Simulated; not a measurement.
Timings for Ag7: LDA, r²SCAN and more

The system is a slab of composition Ag7. A relaxation of the atoms at the r²SCAN level (7 atoms, 18×18×1 k mesh) took 2.4 min, on 4 threads of an Arm Neoverse N1. Every run below took under five minutes.

Starting cell: 7 atoms, edges of 2.889, 2.889 and 31.154 Å, angles of 90°, 90° and 60°. Relaxations of the atoms, run with an electronic-structure code. Settings: an 18×18×1 k mesh; no spin polarisation.

Method  Basis        Gap (eV)  Wall time  Hardware
LDA     PAW, 420 eV  none      56 s       4 threads, Arm Neoverse V1
PBEsol  PAW, 420 eV  none      47 s       4 threads, Arm Neoverse V1
r²SCAN  PAW, 500 eV  none      2.4 min    4 threads, Arm Neoverse N1

No ratio to LDA is drawn for r²SCAN, since the runs differ in hardware and settings.

The r²SCAN run was launched with:
    dft run input.yaml --threads 4 --pin off --max-ram 8192MiB --backend cpu --events-out ev --progress --plain --runs-dir out

Each time is the wall time of a single run on a shared host, where other jobs can slow it. The times of the program are those of a development build of December 2026. Results belong to these settings; their convergence is not shown here.
